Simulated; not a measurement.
# Mo2Cu3 at 2 levels of theory: results, times and hardware

The system is a crystal of composition Mo2Cu3. A run at the r²SCAN level (10 atoms, 12×12×2 k mesh) took 95 s, on 1 thread of an Intel Xeon Platinum 8259CL (Cascade Lake). Every run below took under five minutes.

Cell: 10 atoms, space group P-3m1, edges of 2.702, 2.702 and 21.985 Å, angles of 90°, 90° and 120°, 13.90 Å³ per atom. Single points with forces and stress, computed with an electronic-structure code. Settings: a 12×12×2 k mesh; no spin polarisation. Each run used 1 thread of an Intel Xeon Platinum 8259CL (Cascade Lake).

| Method | Basis | Gap (eV) | Pressure (GPa) | Largest force (eV/Å) | Wall time | Notes |
| --- | --- | --- | --- | --- | --- | --- |
| PBE | PAW, 420 eV | none | 0.0 | 0.001 | 4.0 min | also bands on a path, DOS, Bader charges, populations and fields on a grid |
| r²SCAN | PAW, 500 eV | none | −4.4 | 0.122 | 95 s |  |

No ratio is drawn from the two times, since the runs differ in settings.

The r²SCAN run was launched with `dft run input.yaml --threads 1 --pin off --max-ram 2560MiB --backend cpu --events-out ev --progress --plain --runs-dir out`.

Each time is the wall time of a single run on a shared host, where other jobs can slow it. The program was a development build of December 2026, and later builds may differ in speed. The results hold for the settings shown, and need not be converged.
